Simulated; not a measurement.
The cost of calculations on C4H12AlP

C4H12AlP has 18 atoms, and is taken here as neutral and with spin multiplicity 1. A run at the CCSD(T)/def2-SVP level (152 basis functions) needed 24 s, on 4 threads of an Arm Neoverse V2, building on an earlier run. Every run below took under a minute.

Neighbour distances include: C–P 1.75 to 1.83 Å, Al–C 2.03 to 2.13 Å, C–C 1.54 Å, P–H 1.42 to 1.44 Å. Single points, computed with an electronic-structure code. Settings: no search from other starts. Each run used 4 threads of an Arm Neoverse V2.

Method     Basis                      Energy (hartree)  Correlation energy (hartree)  HOMO–LUMO gap (eV)  Dipole (D)  Wall time  Notes
PBE-D4     def2-TZVP (270 functions)  −742.95782        –                             4.19                –           2.9 s      started from an earlier run
r²SCAN-D4  def2-TZVP (270 functions)  −743.32354        –                             4.80                6.94        7.0 s      started from an earlier run; also forces
HF         6-31G (86 functions)       −740.87278        –                             12.89               –           0.45 s
BHLYP-D4   def2-TZVP (270 functions)  −743.38372        –                             8.21                –           4.8 s      started from an earlier run
PBE0-D4    def2-TZVP (270 functions)  −743.04412        –                             6.25                –           4.7 s      started from an earlier run
ωB97X-V    def2-TZVP (270 functions)  −743.34127        –                             10.59               –           12 s       started from an earlier run
MP2        def2-TZVP (270 functions)  −742.06766        −0.91703                      –                   –           4.5 s      14 frozen orbitals; started from an earlier run
RPA@PBE    def2-TZVP (270 functions)  −742.67528        −1.59768                      –                   –           8.5 s      14 frozen orbitals; started from an earlier run
CCSD(T)    def2-SVP (152 functions)   −741.66054        −0.88515                      –                   –           24 s       14 frozen orbitals; started from an earlier run

No ratio to PBE-D4/def2-TZVP is drawn for the higher levels, because of different settings or a start from an earlier run.

The CCSD(T)/def2-SVP run was launched with:
    dft run in.yaml --threads 4 --pin off --events-out ev --progress --plain --max-ram 4787MiB

Each time is the wall time of a single run on a host shared with other jobs, which makes it rough. The times of the program are those of a development build of December 2026. The results hold for the settings shown, and need not be converged.
